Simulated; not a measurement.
# The cost of calculations on WCdO4

The system is a crystal of composition WCdO4. A run at the HSE06 level (12 atoms, 4×4×4 k mesh) needed 2.4 min, on 8 threads of an Arm Neoverse V1. Every run below took under five minutes.

Cell: 12 atoms, space group P2/c, edges of 5.035, 5.896 and 5.069 Å, angles of 90°, 91.2° and 90°, 12.54 Å³ per atom. Single points with forces and stress, run with an electronic-structure code. Settings: no spin polarisation.

| Method | Basis | k mesh | Gap (eV) | Pressure (GPa) | Largest force (eV/Å) | Wall time | Hardware | Notes |
| --- | --- | --- | --- | --- | --- | --- | --- | --- |
| PBE | PAW, 420 eV | 6×4×6 | 3.07 | 6.0 | 0.419 | 10 s | 8 threads, Arm Neoverse V1 | also bands on a path and fields on a grid |
| r²SCAN | PAW, 500 eV | 4×4×4 | 3.46 | 0.0 | 0.003 | 13 s | 2 threads, Intel Xeon Platinum 8488C (Sapphire Rapids) |  |
| HSE06 | PAW, 420 eV | 4×4×4 | 4.49 | −1.3 | 0.544 | 2.4 min | 8 threads, Arm Neoverse V1 | also bands on a path |
| PBE0 | PAW, 420 eV | 4×4×4 | 5.25 | −1.4 | 0.538 | 2.5 min | 8 threads, Arm Neoverse V1 | also bands on a path and fields on a grid |
| r²SCAN0 | PAW, 500 eV | 4×4×4 | 5.54 | −4.9 | 0.793 | 3.6 min | 8 threads, Arm Neoverse V1 | also bands on a path and fields on a grid |

No ratio to PBE is drawn for the higher levels, since the runs differ in hardware or settings.

Starting cell: 12 atoms, space group P2/c, edges of 5.080, 6.010 and 5.116 Å, angles of 90°, 91.2° and 90°, 13.02 Å³ per atom. Relaxations of cell and atoms, computed with an electronic-structure code. Settings: a 6×4×6 k mesh; no spin polarisation. Each one ran with 4 threads of an Arm Neoverse V2.

| Method | Basis | Relaxed volume (Å³/atom) | Gap (eV) | Wall time |
| --- | --- | --- | --- | --- |
| PBE-D3(BJ) | PAW, 420 eV | 12.73 | 3.02 | 69 s |
| r²SCAN | PAW, 500 eV | 12.54 | 3.45 | 1.9 min |

No cost ratio is given, since the runs differ in settings.

The HSE06 run was launched with `dft run input.yaml --threads 8 --pin off --max-ram 20275MiB --backend cpu --events-out ev --progress --plain --runs-dir out`.

Times are wall-clock times, each measured once on a host shared with other jobs, which makes it rough. The times of the program are those of a development build of December 2026. Gaps are read on the k mesh, which can miss the band edges. Results belong to these settings; their convergence is not shown here.
